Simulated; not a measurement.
# Zn2S: results and run times by method

Zn2S has 3 atoms, and is taken here as neutral and with spin multiplicity 3, which need not be its ground state. A run at the PBE0-D4/def2-TZVP level (133 basis functions) needed 3.5 s, on 4 threads of an Arm Neoverse V1.

Neighbour distances: Zn–S 2.18 Å. Single points, computed with an electronic-structure code. Settings: def2-TZVP (133 functions); unrestricted; no search from other starts. Each run used 4 threads of an Arm Neoverse V1.

| Method | Energy (hartree) | Wall time | Notes |
| --- | --- | --- | --- |
| PBE-D4 | −3956.29683 | 1.8 s | started from an earlier run |
| r²SCAN-D4 | −3956.94206 | 5.5 s | started from an earlier run |
| PBE0-D4 | −3956.36343 | 3.5 s |  |

No ratio to PBE-D4 is drawn for r²SCAN-D4 or PBE0-D4, because of different settings or a start from an earlier run.

The PBE0-D4 run was launched with `dft run in.yaml --threads 4 --pin off --events-out ev --progress --plain --max-ram 3916MiB`.

Times are wall-clock times, each measured once on a host shared with other jobs, which makes it rough. The program was a development build of December 2026, and later builds may differ in speed. The results hold for the settings shown, and need not be converged.
